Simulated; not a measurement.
The cost of calculations on Ni10Si4

The system is a slab of composition Ni10Si4. A run at the r²SCAN level (14 atoms, 10×10×1 k mesh) finished in 22 s, on 4 threads of an AMD EPYC 9R45 (Zen 5). Every run below took under a minute.

Cell: 14 atoms, edges of 3.461, 3.461 and 25.384 Å, angles of 90°. Single points with forces and stress, run with an electronic-structure code. Settings: no spin polarisation. Each run used 4 threads of an AMD EPYC 9R45 (Zen 5).

Method  Basis        k mesh   Gap (eV)  Largest force (eV/Å)  Wall time  Notes
PBEsol  PAW, 420 eV  10×10×3  none      0.824                 19 s
r²SCAN  PAW, 500 eV  10×10×1  none      0.887                 22 s       also fields on a grid

No cost ratio is given, since the runs differ in settings. The forces show that the atoms are well away from equilibrium.

The r²SCAN run was launched with:
    dft run input.yaml --threads 4 --pin off --max-ram 10240MiB --backend cpu --events-out ev --progress --plain --runs-dir out

Each time is the wall time of a single run on a shared host, where other jobs can slow it. The program was a development build of December 2026, and later builds may differ in speed. The results hold for the settings shown, and need not be converged.
